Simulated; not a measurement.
# What PBE and PBE0 cost for CrBr5

CrBr5 has 6 atoms, and is taken here with a charge of +1 and with spin multiplicity 3, which need not be its ground state. A run at the PBE0-D4/def2-SVP level (191 basis functions) took 65 s, on 4 threads of an Arm Neoverse V1. Every run below took under five minutes.

Neighbour distances: Br–Br 2.88 Å, Cr–Br 2.29 to 2.62 Å. Single points, run with an electronic-structure code. Settings: def2-SVP (191 functions); unrestricted; no search from other starts. Hardware for each run: 4 threads of an Arm Neoverse V1.

| Method | Energy (hartree) | Wall time | Notes |
| --- | --- | --- | --- |
| LDA | −13893.36323 | 6.5 s | started from an earlier run |
| PBE-D4 | −13911.25369 | 12 s | started from an earlier run |
| PBE0-D4 | −13911.62819 | 65 s |  |

No ratio to PBE-D4 is drawn for PBE0-D4, since the runs differ in settings. ⟨S²⟩ of the unrestricted determinant reaches 2.97, against 2.00 for a pure spin state.

The PBE0-D4 run was launched with `dft run in.yaml --threads 4 --pin off --events-out ev --progress --plain --max-ram 4787MiB`.

Times are wall-clock times, each measured once on a shared host, where other jobs can slow it. The program was a development build of December 2026, and later builds may differ in speed. The results hold for the settings shown, and need not be converged.
